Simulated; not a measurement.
Timings for C2H3AlO: PBE, CCSD(T) and more

C2H3AlO has 7 atoms, and is taken here as neutral and with spin multiplicity 1. A run at the CCSD(T)/def2-TZVPP level (177 basis functions) finished in 42 s, on 2 threads of an Arm Neoverse V1. Every run below took under a minute.

Neighbour distances include: Al–C 1.77 Å, C–O 1.35 Å, C–C 1.33 Å, Al–H 1.57 Å. Single points, run with an electronic-structure code. Settings: def2-TZVPP (177 functions). Each one ran with 2 threads of an Arm Neoverse V1.

Method     Energy (hartree)  Correlation energy (hartree)  HOMO–LUMO gap (eV)  Wall time  Notes
PBE-D4     −395.31884        –                             –                   2.1 s
r²SCAN-D4  −395.51585        –                             –                   4.6 s
B3LYP-D4   −395.65974        –                             –                   2.7 s
PBE0-D4    −395.33569        –                             3.91                2.8 s
ωB97M-V    −395.54963        –                             –                   9.0 s
CCSD(T)    −394.88571        −0.68206                      –                   42 s       8 frozen orbitals

On like hardware and at like settings, r²SCAN-D4 took about 2.2 times as long as PBE-D4, ωB97M-V about 4.3 times and CCSD(T) about 20 times.

The CCSD(T) run was launched with:
    dft run in.yaml --threads 2 --pin off --events-out ev --progress --plain --max-ram 4352MiB

Each time is the wall time of a single run on a shared host, where other jobs can slow it. The program was a development build of December 2026, and later builds may differ in speed. Unless noted, its times include a search for a lower state from other starts. Results belong to these settings; their convergence is not shown here.
